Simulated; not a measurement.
# Al4O6 at 6 levels of theory: results, times and hardware

Al4O6 has 10 atoms, and is taken here as neutral and with spin multiplicity 1. A run at the CCSD(T)/def2-SVP level (156 basis functions) took 33 s, on 4 threads of an Arm Neoverse V2, building on an earlier run. Every run below took under a minute.

Neighbour distances: Al–Al 2.67 to 2.96 Å, Al–O 1.71 to 1.96 Å, O–O 1.54 Å. Single points, run with an electronic-structure code. Settings: no search from other starts; started from an earlier run. Hardware for each run: 4 threads of an Arm Neoverse V2.

| Method | Basis | Energy (hartree) | Correlation energy (hartree) | HOMO–LUMO gap (eV) | Dipole (D) | Wall time | Notes |
| --- | --- | --- | --- | --- | --- | --- | --- |
| PBE-D4 | def2-TZVP (334 functions) | −1420.66089 | – | 1.72 | 2.92 | 6.0 s | also forces |
| r²SCAN-D4 | def2-TZVP (334 functions) | −1421.33850 | – | 2.08 | – | 10 s |  |
| CAM-B3LYP-D4 | def2-TZVP (334 functions) | −1421.52973 | – | 5.36 | – | 11 s |  |
| PBE0-D4 | def2-TZVP (334 functions) | −1420.70751 | – | 3.34 | – | 9.5 s |  |
| ωB97M-V | def2-TZVP (334 functions) | −1421.48683 | – | 6.78 | – | 23 s |  |
| CCSD(T) | def2-SVP (156 functions) | −1417.83933 | −1.39368 | – | – | 33 s | 26 frozen orbitals |

No ratio to PBE-D4/def2-TZVP is drawn for the higher levels, since the runs differ in settings.

The CCSD(T)/def2-SVP run was launched with `dft run in.yaml --threads 4 --pin off --events-out ev --progress --plain --max-ram 8704MiB`.

Times are wall-clock times, each measured once on a host shared with other jobs, which makes it rough. The times of the program are those of a development build of December 2026. The results hold for the settings shown, and need not be converged.
